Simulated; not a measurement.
What r²SCANh and PBE0 cost for GaNH6O3

GaNH6O3 has 11 atoms, and is taken here with a charge of +1 and with spin multiplicity 2. A run at the PBE0/def2-SVPD level (175 basis functions) needed 48 s, on 2 threads of an Arm Neoverse V2.

Neighbour distances: Ga–O 1.81 Å, Ga–N 2.08 Å, O–H 0.96 Å, N–H 1.02 Å. Single point, run with an electronic-structure code. Settings: def2-SVPD (175 functions); unrestricted. PBE0 took 48 s on 2 threads of an Arm Neoverse V2. Result: energy −2207.65577 hartree.

Another geometry was used too. Neighbour distances: Ga–O 1.73 to 1.98 Å, Ga–N 2.09 Å, O–H 0.90 to 1.02 Å, N–H 0.94 to 1.07 Å. The geometry need not be a minimum. Single point with forces, computed with an electronic-structure code. Settings: def2-SVPD (175 functions); unrestricted. r²SCANh-D3(BJ)-ATM took 43 s on 4 threads of an Intel Xeon Platinum 8488C (Sapphire Rapids). Result: energy −2208.01032 hartree.

The PBE0 run was launched with:
    dft run input.yaml --threads 2 --pin off --max-ram 5220MiB --events-out events.jsonl --progress --plain --runs-dir runs

Times are wall-clock times, each measured once on a shared host, where other jobs can slow it. The program was a development build of December 2026, and later builds may differ in speed. Unless noted, its times include a search for a lower state from other starts. Results belong to these settings; their convergence is not shown here.
